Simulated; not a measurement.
# The cost of calculations on CHAlO

CHAlO has 4 atoms, and is taken here with a charge of +1 and with spin multiplicity 2. A run at the CCSDT(Q)/cc-pVTZ level (108 basis functions) finished in 40 s, on one NVIDIA H100 GPU and 2 threads of an AMD EPYC 7R13 (Zen 3). Every run below took under a minute.

Neighbour distances: Al–C 1.93 Å, C–O 1.15 Å, Al–H 1.58 Å. Single points, run with an electronic-structure code.

| Method | Basis | Energy (hartree) | Correlation energy (hartree) | Wall time | Hardware | Notes |
| --- | --- | --- | --- | --- | --- | --- |
| PBE | cc-pVTZ (108 functions) | −355.79663 | – | 2.0 s | 1 × NVIDIA H100 + 2 threads, AMD EPYC 7R13 (Zen 3) | unrestricted |
| r²SCAN | cc-pVTZ (108 functions) | −355.97135 | – | 2.5 s | 1 × NVIDIA H100 + 2 threads, AMD EPYC 7R13 (Zen 3) | unrestricted |
| HF | cc-pVTZ (108 functions) | −354.97081 | – | 3.1 s | 1 thread, AMD EPYC 7R13 (Zen 3) | unrestricted |
| B3LYP | cc-pVTZ (108 functions) | −356.07796 | – | 1.4 s | 1 × NVIDIA H100 + 2 threads, AMD EPYC 7R13 (Zen 3) | unrestricted |
| PBE0 | cc-pVTZ (108 functions) | −355.81119 | – | 1.2 s | 1 × NVIDIA H100 + 2 threads, AMD EPYC 7R13 (Zen 3) | unrestricted |
| ωB97M-V | cc-pVTZ (108 functions) | −356.00784 | – | 2.0 s | 1 × NVIDIA H100 + 2 threads, AMD EPYC 7R13 (Zen 3) | unrestricted |
| B2PLYP | cc-pVTZ (108 functions) | −355.86663 | – | 2.1 s | 1 × NVIDIA H100 + 2 threads, AMD EPYC 7R13 (Zen 3) | 7 frozen orbitals; unrestricted |
| MP2 | def2-SVP (51 functions) | −355.08780 | −0.34171 | 1.8 s | 1 thread, Arm Neoverse V1 | 7 frozen orbitals; restricted open-shell |
| RPA@PBE | cc-pVTZ (108 functions) | −355.61108 | −0.67883 | 2.3 s | 1 × NVIDIA H100 + 2 threads, AMD EPYC 7R13 (Zen 3) | 7 frozen orbitals; unrestricted |
| SC-NEVPT2(7,7) | STO-3G (20 functions) | −350.78902 | – | 2.7 s | 1 thread, Arm Neoverse V1 | frozen core; restricted open-shell |
| CCSD(T) | cc-pVTZ (108 functions) | −355.41332 | −0.44250 | 11 s | 1 × NVIDIA H100 + 2 threads, AMD EPYC 7R13 (Zen 3) | 7 frozen orbitals; unrestricted |
| CCSD(T) | def2-QZVPP (214 functions) | −355.45131 | −0.46695 | 42 s | 4 threads, Arm Neoverse V2 | 7 frozen orbitals; unrestricted |
| CCSDT(Q) | cc-pVTZ (108 functions) | −355.41542 | −0.44460 | 40 s | 1 × NVIDIA H100 + 2 threads, AMD EPYC 7R13 (Zen 3) | 7 frozen orbitals; unrestricted |

No ratio to PBE/cc-pVTZ is drawn for the higher levels, because of different hardware or settings or searches for a lower state. CCSDT(Q)/cc-pVTZ lies 2.10 millihartree below CCSD(T)/cc-pVTZ.

The CCSDT(Q)/cc-pVTZ run was launched with `dft run in.yaml --threads 2 --pin off --events-out ev --progress --plain --max-ram 15360MiB --backend cuda --devices 0, --max-vram 18GiB`.

Each time is the wall time of a single run on a host shared with other jobs, which makes it rough. Other jobs may have used the GPU too. The times of the program are those of a development build of December 2026. Unless noted, its times include a search for a lower state from other starts. Results belong to these settings; their convergence is not shown here.
